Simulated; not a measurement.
Timings for GeSiH7Te: HF and r²SCAN

GeSiH7Te has 10 atoms, and is taken here with a charge of +1 and with spin multiplicity 1. A run at the r²SCAN-D4/def2-SVP level (111 basis functions) took 3.6 s, on 2 threads of an Arm Neoverse N1. Every run below took under ten seconds.

Neighbour distances: Ge–Te 2.52 Å, Te–H 1.63 Å, Si–H 1.45 to 1.61 Å. No bond of normal length joins GeHTe, SiH4, H and H, which come within 0.83 Å. Single points, run with an electronic-structure code. Hardware for each run: 2 threads of an Arm Neoverse N1.

Method     Basis                     Energy (hartree)  Wall time  Notes
r²SCAN-D4  def2-SVP (111 functions)  −2638.10927       3.6 s      no search from other starts; core potential
HF         STO-3G (61 functions)     −8888.28722       0.99 s

No ratio is drawn from the two times, since the runs differ in settings.

The r²SCAN-D4/def2-SVP run was launched with:
    dft run input.yaml --threads 2 --pin off --max-ram 4350MiB --events-out events.jsonl --progress --plain --runs-dir runs

Times are wall-clock times, each measured once on a host shared with other jobs, which makes it rough. The program was a development build of December 2026, and later builds may differ in speed. Unless noted, its times include a search for a lower state from other starts. Results belong to these settings; their convergence is not shown here.
